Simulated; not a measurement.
# How long does HSE06 take for Pb31S32?

The system is a supercell of composition Pb31S32. A run at the HSE06 level (63 atoms, 1×1×1 shifted k mesh) finished in 1.9 min, on one NVIDIA GB200 GPU and 8 threads of an Arm Neoverse V2.

Cell: 63 atoms, edges of 11.800 Å, angles of 90°, 26.08 Å³ per atom. Single point with forces, populations and analysis of states, run with an electronic-structure code. Settings: plane waves to 420 eV with PAW; a 1×1×1 shifted k mesh; spin-polarised; symmetry off. HSE06 took 1.9 min on one NVIDIA GB200 GPU and 8 threads of an Arm Neoverse V2. Result: largest force 0.088 eV/Å.

At one k point in this cell, the results of HSE06 may be off.

Starting cell: 63 atoms, edges of 11.800 Å, angles of 90°, 26.08 Å³ per atom. Its atoms' positions may differ from those above. Relaxation of the atoms, computed with an electronic-structure code. Further output: populations. Settings: plane waves to 420 eV with PAW; a 1×1×1 shifted k mesh; spin-polarised; symmetry off. PBEsol took 4.7 s on one NVIDIA GB200 GPU and 8 threads of an Arm Neoverse V2. Result: no gap, net moment 1.82 μB.

The HSE06 run was launched with `dft run in.yaml --threads 8 --pin off --max-ram 118750MiB --runs-dir r --events-out ev --progress --plain --backend cuda --devices 0, --max-vram 170GiB`.

Times are wall-clock times, each measured once on a shared host, where other jobs can slow it. Other jobs may have used the GPU too. The program was a development build of December 2026, and later builds may differ in speed. With spin, its times can include a search for a lower state. The 1×1×1 mesh is coarse, and a denser one would cost more. Some runs may not have reached the lowest state. Results belong to these settings; their convergence is not shown here.
